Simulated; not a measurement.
How long does r²SCAN take for ZnBGePH3?

ZnBGePH3 has 7 atoms, and is taken here with a charge of +1 and with spin multiplicity 1. A run at the r²SCAN-D4/def2-SVP level (110 basis functions) finished in 2.4 s, on 2 threads of an Intel Xeon at 2.7 GHz. Every run below took under ten seconds.

Neighbour distances include: Ge–P 2.36 Å, Zn–B 2.03 Å, B–P 1.76 Å, Ge–H 1.68 Å. Single points, run with an electronic-structure code. Hardware for each run: 2 threads of an Intel Xeon at 2.7 GHz.

Method     Basis                     Energy (hartree)  Wall time  Notes
r²SCAN-D4  def2-SVP (110 functions)  −4223.38474       2.4 s      no search from other starts
HF         STO-3G (53 functions)     −4171.85430       2.4 s

No ratio is drawn from the two times, since the runs differ in settings.

The r²SCAN-D4/def2-SVP run was launched with:
    dft run input.yaml --threads 2 --pin off --max-ram 4350MiB --events-out events.jsonl --progress --plain --runs-dir runs

Each time is the wall time of a single run on a shared host, where other jobs can slow it. The times of the program are those of a development build of December 2026. Unless noted, its times include a search for a lower state from other starts. Results belong to these settings; their convergence is not shown here.
